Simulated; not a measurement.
# What PBE and HSE06 cost for AlBO3

The system is a crystal of composition AlBO3. A run at the HSE06 level (10 atoms, 6×6×4 k mesh) needed 2.5 min, on 4 threads of an Arm Neoverse V1. Every run below took under five minutes.

Cell: 10 atoms, space group C2/m, edges of 5.849, 5.849 and 5.052 Å, angles of 100.8°, 100.8° and 26.3°, 7.51 Å³ per atom. Single points with forces, stress and bands on a path, computed with an electronic-structure code. Settings: no spin polarisation. Hardware for each run: 4 threads of an Arm Neoverse V1.

| Method | Basis | k mesh | Gap (eV) | Pressure (GPa) | Largest force (eV/Å) | Wall time | Notes |
| --- | --- | --- | --- | --- | --- | --- | --- |
| PBE | PAW, 420 eV | 10×10×6 | 6.27 | 7.4 | 0.165 | 8.7 s |  |
| r²SCAN | PAW, 500 eV | 10×10×6 | 7.15 | 0.0 | 0.003 | 20 s | also fields on a grid |
| HSE06 | PAW, 420 eV | 6×6×4 | 8.32 | −1.7 | 0.179 | 2.5 min |  |
| PBE0 | PAW, 420 eV | 6×6×4 | 9.10 | −1.7 | 0.172 | 2.4 min |  |

No ratio to PBE is drawn for r²SCAN, HSE06 or PBE0, since the runs differ in settings.

Starting cell: 10 atoms, space group C2/m, edges of 5.929, 5.929 and 5.088 Å, angles of 100.7°, 100.7° and 26.1°, 7.73 Å³ per atom. Relaxation of cell and atoms, computed with an electronic-structure code. Settings: plane waves to 500 eV with PAW; an 8×8×6 k mesh; no spin polarisation. r²SCAN took 61 s on 4 threads of an Arm Neoverse V1. Result: relaxed volume 7.51 Å³/atom, gap 7.16 eV.

The HSE06 run was launched with `dft run input.yaml --threads 4 --pin off --max-ram 6451MiB --backend cpu --events-out ev --progress --plain --runs-dir out`.

Each time is the wall time of a single run on a shared host, where other jobs can slow it. The program was a development build of December 2026, and later builds may differ in speed. Gaps are read on the k mesh, which can miss the band edges. The results hold for the settings shown, and need not be converged.
